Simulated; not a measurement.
# The cost of calculations on EuRe

The system is a crystal of composition EuRe. A run at the r²SCAN level (2 atoms, 10×10×10 k mesh) finished in 9.2 s, on 2 threads of an AMD EPYC 9R45 (Zen 5). Every run below took under ten seconds.

Cell: 2 atoms, space group Pm-3m, edges of 3.482 Å, angles of 90°, 21.11 Å³ per atom. Single points with forces, stress and populations, run with an electronic-structure code. Settings: spin-polarised. Each run used 2 threads of an AMD EPYC 9R45 (Zen 5).

| Method | Basis | k mesh | Gap (eV) | Pressure (GPa) | Net moment (μB) | Wall time |
| --- | --- | --- | --- | --- | --- | --- |
| PBE | PAW, 420 eV | 6×6×6 | none | 0.0 | 4.96 | 1.6 s |
| r²SCAN | PAW, 500 eV | 10×10×10 | none | 0.3 | 5.05 | 9.2 s |

No cost ratio is given, since the runs differ in settings.

The r²SCAN run was launched with `dft run input.yaml --threads 2 --pin off --max-ram 2662MiB --backend cpu --events-out ev --progress --plain --runs-dir out`.

Times are wall-clock times, each measured once on a shared host, where other jobs can slow it. The times of the program are those of a development build of December 2026. With spin, its times can include a search for a lower state. The results hold for the settings shown, and need not be converged.
